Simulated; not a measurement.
# What PBE and PBE0 cost for InSn2

InSn2 has 3 atoms, and is taken here with a charge of +1 and with spin multiplicity 1. A run at the PBE0-D4/def2-TZVP level (150 basis functions) took 9.0 s, on 4 threads of an Arm Neoverse N1, building on an earlier run. Every run below took under a minute.

Neighbour distances: Sn–Sn 2.73 Å, In–Sn 2.90 to 3.42 Å. Single points, run with an electronic-structure code. Settings: def2-TZVP (150 functions); no search from other starts; core potential; started from an earlier run. Each run used 4 threads of an Arm Neoverse N1.
- PBE-D4: 3.5 s; energy −618.53192 hartree
- r²SCAN-D4: 11 s; energy −618.73917 hartree
- PBE0-D4: 9.0 s; energy −618.53017 hartree, HOMO–LUMO gap 1.06 eV

No ratio to PBE-D4 is drawn for r²SCAN-D4 or PBE0-D4, because of a start from an earlier run.

The PBE0-D4 run was launched with `dft run in.yaml --threads 4 --pin off --events-out ev --progress --plain --max-ram 3916MiB`.

Times are wall-clock times, each measured once on a host shared with other jobs, which makes it rough. The program was a development build of December 2026, and later builds may differ in speed. Results belong to these settings; their convergence is not shown here.
